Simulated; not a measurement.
# Hg2O2 at 3 levels of theory: results, times and hardware

Hg2O2 has 4 atoms, and is taken here with a charge of +1 and with spin multiplicity 2. A run at the PBE0-D4/def2-TZVP level (148 basis functions) needed 3.3 s, on 4 threads of an AMD EPYC 9R45 (Zen 5), building on an earlier run. Every run below took under ten seconds.

Neighbour distances: Hg–O 2.24 Å, O–O 1.59 Å. Single points, computed with an electronic-structure code. Settings: def2-TZVP (148 functions); unrestricted; no search from other starts; core potential; started from an earlier run. Hardware for each run: 4 threads of an AMD EPYC 9R45 (Zen 5).

| Method | Energy (hartree) | Wall time |
| --- | --- | --- |
| PBE-D4 | −456.94190 | 3.7 s |
| r²SCAN-D4 | −457.06286 | 5.5 s |
| PBE0-D4 | −456.82095 | 3.3 s |

No ratio to PBE-D4 is drawn for r²SCAN-D4 or PBE0-D4, because of a start from an earlier run. ⟨S²⟩ of the unrestricted determinant reaches 1.31, against 0.75 for a pure spin state.

The PBE0-D4 run was launched with `dft run in.yaml --threads 4 --pin off --events-out ev --progress --plain --max-ram 3916MiB`.

Times are wall-clock times, each measured once on a shared host, where other jobs can slow it. The program was a development build of December 2026, and later builds may differ in speed. Results belong to these settings; their convergence is not shown here.
